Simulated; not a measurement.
# Timings for CdSiNH5O: r²SCANh and PBE0

CdSiNH5O has 9 atoms, and is taken here with a charge of +1 and with spin multiplicity 2. A run at the PBE0/def2-TZVPD level (205 basis functions) needed 48 s, on 2 threads of an Arm Neoverse V2.

Neighbour distances include: Cd–O 1.96 Å, Cd–N 2.00 Å, Si–O 1.62 Å, Si–H 1.49 to 1.50 Å. Single point with forces, run with an electronic-structure code. Settings: ANO-RCC-VTZP (232 functions); restricted open-shell. r²SCANh-D4 took 2.4 min on 4 threads of an Intel Xeon Platinum 8259CL (Cascade Lake). Result: energy −6016.74675 hartree.

Another geometry was used too. Neighbour distances include: Cd–O 1.96 Å, Cd–N 2.00 Å, Si–O 1.64 Å, Si–H 1.50 Å. Single point, computed with an electronic-structure code. Settings: def2-TZVPD (205 functions); unrestricted; core potential. PBE0 took 48 s on 2 threads of an Arm Neoverse V2. Result: energy −589.72246 hartree.

The PBE0/def2-TZVPD run was launched with `dft run input.yaml --threads 2 --pin off --max-ram 5220MiB --events-out events.jsonl --progress --plain --runs-dir runs`.

Each time is the wall time of a single run on a shared host, where other jobs can slow it. The times of the program are those of a development build of December 2026. Unless noted, its times include a search for a lower state from other starts. Results belong to these settings; their convergence is not shown here.
